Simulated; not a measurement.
# The cost of calculations on C2H9NSSi

C2H9NSSi (SMILES CN(C)[SiH2]S) has 14 atoms, and is taken here as neutral and with spin multiplicity 1. A run at the CCSD(T)/def2-TZVPP level (303 basis functions) needed 14 min, on 4 threads of an Arm Neoverse V2.

Neighbour distances include: Si–S 2.15 Å, Si–N 1.71 Å, C–N 1.44 Å, S–H 1.34 Å. Single points, run with an electronic-structure code. Each run used 4 threads of an Arm Neoverse V2.

| Method | Basis | Energy (hartree) | Correlation energy (hartree) | HOMO–LUMO gap (eV) | Dipole (D) | Wall time | Notes |
| --- | --- | --- | --- | --- | --- | --- | --- |
| PBE-D4 | def2-TZVPP (303 functions) | −823.68316 | – | 4.84 | 1.95 | 3.2 s | also forces |
| r²SCAN-D4 | def2-TZVPP (303 functions) | −824.04747 | – | 5.50 | 2.00 | 6.5 s | also forces |
| B3LYP-D4 | def2-TZVPP (303 functions) | −824.24755 | – | 6.47 | 1.93 | 6.5 s | also forces |
| PBE0-D4 | def2-TZVPP (303 functions) | −823.76538 | – | 6.96 | – | 4.0 s |  |
| ωB97X-V | def2-TZVPP (303 functions) | −824.03760 | – | 11.26 | – | 11 s |  |
| B2PLYP | def2-TZVPP (303 functions) | −823.80946 | – | – | – | 8.0 s | 13 frozen orbitals |
| MP2 | def2-QZVPP (581 functions) | −822.96773 | −0.93231 | – | – | 34 s | 13 frozen orbitals |
| CCSD(T) | def2-TZVPP (303 functions) | −822.97870 | −0.97052 | – | – | 14 min | 13 frozen orbitals |

At the same numerical settings on the same kind of machine, r²SCAN-D4/def2-TZVPP took about 2.0 times as long as PBE-D4/def2-TZVPP, and B3LYP-D4/def2-TZVPP about 2.0 times. No ratio to PBE-D4/def2-TZVPP is drawn for the other higher levels, since the runs differ in settings.

The CCSD(T)/def2-TZVPP run was launched with `dft run in.yaml --threads 4 --pin off --events-out ev --progress --plain --max-ram 10444MiB`.

Times are wall-clock times, each measured once on a host shared with other jobs, which makes it rough. The program was a development build of December 2026, and later builds may differ in speed. Unless noted, its times include a search for a lower state from other starts. The results hold for the settings shown, and need not be converged.
